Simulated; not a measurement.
# CH4F2O2Si at 2 levels of theory: results, times and hardware

CH4F2O2Si has 10 atoms, and is taken here with a charge of +1 and with spin multiplicity 2. A run at the B3LYP/def2-TZVPD level (276 basis functions) finished in 25 s, on 4 threads of an Arm Neoverse V2. Every run below took under a minute.

Neighbour distances include: Si–O 1.64 Å, Si–C 1.93 Å, C–F 1.37 to 1.38 Å, C–O 1.35 Å. Single point, run with an electronic-structure code. Settings: ANO-RCC-VTZP (240 functions); unrestricted; no search from other starts. LDA took 3.6 s on 4 threads of an Arm Neoverse V2. Result: energy −677.02862 hartree.

Another geometry was used too. Neighbour distances include: Si–O 1.83 Å, Si–C 2.16 Å, C–F 1.54 Å, C–O 1.51 Å. The geometry need not be a minimum. Single point, run with an electronic-structure code. Settings: def2-TZVPD (276 functions); unrestricted. B3LYP took 25 s on 4 threads of an Arm Neoverse V2. Result: energy −679.88231 hartree.

The B3LYP/def2-TZVPD run was launched with `dft run in.yaml --threads 4 --pin off --events-out ev --progress --plain --max-ram 10444MiB`.

Each time is the wall time of a single run on a host shared with other jobs, which makes it rough. The program was a development build of December 2026, and later builds may differ in speed. Unless noted, its times include a search for a lower state from other starts. Results belong to these settings; their convergence is not shown here.
